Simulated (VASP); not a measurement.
# How long does r²SCAN take for Pt3SnC?

The system is a crystal of composition Pt3SnC. A run at the r²SCAN level (5 atoms, 4×4×4 k mesh) took 67 s in VASP, with 1 MPI rank on an Intel Xeon Platinum 8488C (Sapphire Rapids). Every run below took under five minutes.

Cell: 5 atoms, space group Pm-3m, edges of 4.298 Å, angles of 90°, 15.88 Å³ per atom. Single points, computed with VASP 6.6.1. Settings: a 4×4×4 k mesh; no spin polarisation. Each one ran with 1 MPI rank on an Intel Xeon Platinum 8488C (Sapphire Rapids).
- PBE+U (plane waves to 600 eV with PAW (C, Pt, Sn_d); U = 6.3 eV on Pt; also fields on a grid): 22 s; no gap, pressure −11.1 GPa
- r²SCAN (plane waves to 660 eV with PAW (C, Pt, Sn_d)): 67 s; no gap, pressure −4.1 GPa

No ratio is drawn from the two times, since the runs differ in settings. The time of r²SCAN includes a first step with PBE, which took 18 s.

Each step of the r²SCAN run was launched with `mpirun -np 1 vasp_std > vasp.out`.

Each time is the wall time of a single run on a host shared with other jobs, which makes it rough. Results belong to these settings; their convergence is not shown here.
